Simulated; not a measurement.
# What r²SCAN and CCSD(T) cost for C3H3F3S

C3H3F3S (SMILES FC(F)(F)C=CS) has 10 atoms, and is taken here as neutral and with spin multiplicity 1. A run at the CCSD(T)/def2-SVP level (117 basis functions) needed 19 s, on 2 threads of an Intel Xeon Platinum 8259CL (Cascade Lake). Every run below took under a minute.

Neighbour distances include: C–S 1.74 Å, C–F 1.35 Å, C–C 1.35 to 1.49 Å, S–H 1.35 Å. Single points, run with an electronic-structure code. Each run used 2 threads of an Intel Xeon Platinum 8259CL (Cascade Lake).

| Method | Basis | Energy (hartree) | Correlation energy (hartree) | Wall time | Notes |
| --- | --- | --- | --- | --- | --- |
| MP2 | def2-TZVPP (270 functions) | −812.76431 | −1.39433 | 12 s | 11 frozen orbitals |
| CCSD(T) | def2-SVP (117 functions) | −811.87217 | −1.14485 | 19 s | 11 frozen orbitals |

No ratio is drawn from the two times, since the runs differ in settings.

Another geometry was used too. Neighbour distances include: C–S 1.73 Å, C–F 1.34 to 1.35 Å, C–C 1.33 to 1.49 Å, S–H 1.33 Å. Single point, run with an electronic-structure code. Settings: def2-SVP (117 functions); no search from other starts. r²SCAN-D4 took 2.1 s on 2 threads of an Intel Xeon Platinum 8259CL (Cascade Lake). Result: energy −813.17302 hartree, HOMO–LUMO gap 4.77 eV.

The CCSD(T)/def2-SVP run was launched with `dft run input.yaml --threads 2 --pin off --max-ram 5220MiB --events-out events.jsonl --progress --plain --runs-dir runs`.

Times are wall-clock times, each measured once on a host shared with other jobs, which makes it rough. The times of the program are those of a development build of December 2026. Unless noted, its times include a search for a lower state from other starts. The results hold for the settings shown, and need not be converged.
